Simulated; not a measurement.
# How long does CCSD(T) take for C3H9BrSi?

C3H9BrSi (SMILES CC(Br)C[SiH3]) has 14 atoms, and is taken here as neutral and with spin multiplicity 1. A run at the CCSD(T)/def2-SVP level (137 basis functions) finished in 16 s, on 2 threads of an Intel Xeon 6975P-C (Granite Rapids). Every run below took under a minute.

Neighbour distances include: C–Br 2.01 Å, Si–C 1.91 Å, C–C 1.52 Å, Si–H 1.49 Å. Single points, computed with an electronic-structure code. Hardware for each run: 2 threads of an Intel Xeon 6975P-C (Granite Rapids).
- MP2 (def2-TZVPP, 309 functions; 17 frozen orbitals): 11 s; energy −2981.18489 hartree, correlation energy −0.93566 hartree
- CCSD(T) (def2-SVP, 137 functions; 17 frozen orbitals): 16 s; energy −2980.55678 hartree, correlation energy −0.85472 hartree

No cost ratio is given, since the runs differ in settings.

Another geometry was used too. Neighbour distances include: C–Br 2.00 Å, Si–C 1.91 Å, C–C 1.51 Å, Si–H 1.46 Å. Single point, computed with an electronic-structure code. Settings: def2-SVP (137 functions); no search from other starts. r²SCAN-D4 took 1.8 s on 2 threads of an Intel Xeon 6975P-C (Granite Rapids). Result: energy −2982.78433 hartree, HOMO–LUMO gap 5.77 eV.

The CCSD(T)/def2-SVP run was launched with `dft run input.yaml --threads 2 --pin off --max-ram 5220MiB --events-out events.jsonl --progress --plain --runs-dir runs`.

Each time is the wall time of a single run on a host shared with other jobs, which makes it rough. The times of the program are those of a development build of December 2026. Unless noted, its times include a search for a lower state from other starts. The results hold for the settings shown, and need not be converged.
